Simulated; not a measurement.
# The cost of calculations on Si2NH3F2

Si2NH3F2 (SMILES F[Si]N[SiH2]F) has 8 atoms, and is taken here as neutral and with spin multiplicity 3, which need not be its ground state. A run at the PBE0/def2-TZVPD level (230 basis functions) took 16 s, on 1 thread of an Intel Xeon Platinum 8375C (Ice Lake).

Neighbour distances: Si–F 1.62 to 1.64 Å, Si–N 1.74 Å, Si–H 1.48 Å, N–H 1.02 Å. Single point, run with an electronic-structure code. Settings: def2-TZVPD (230 functions); unrestricted. PBE0 took 16 s on 1 thread of an Intel Xeon Platinum 8375C (Ice Lake). Result: energy −834.91238 hartree.

Another geometry was used too. Neighbour distances: Si–F 1.61 to 1.64 Å, Si–N 1.72 to 1.73 Å, Si–H 1.45 Å, N–H 1.01 Å. Single point, run with an electronic-structure code. Settings: def2-SVP (93 functions); unrestricted; no search from other starts. r²SCAN-D4 took 4.2 s on 1 thread of an Intel Xeon Platinum 8375C (Ice Lake). Result: energy −834.70734 hartree.

The PBE0/def2-TZVPD run was launched with `dft run input.yaml --threads 1 --pin off --max-ram 2610MiB --events-out events.jsonl --progress --plain --runs-dir runs`.

Each time is the wall time of a single run on a shared host, where other jobs can slow it. The times of the program are those of a development build of December 2026. Unless noted, its times include a search for a lower state from other starts. The results hold for the settings shown, and need not be converged.
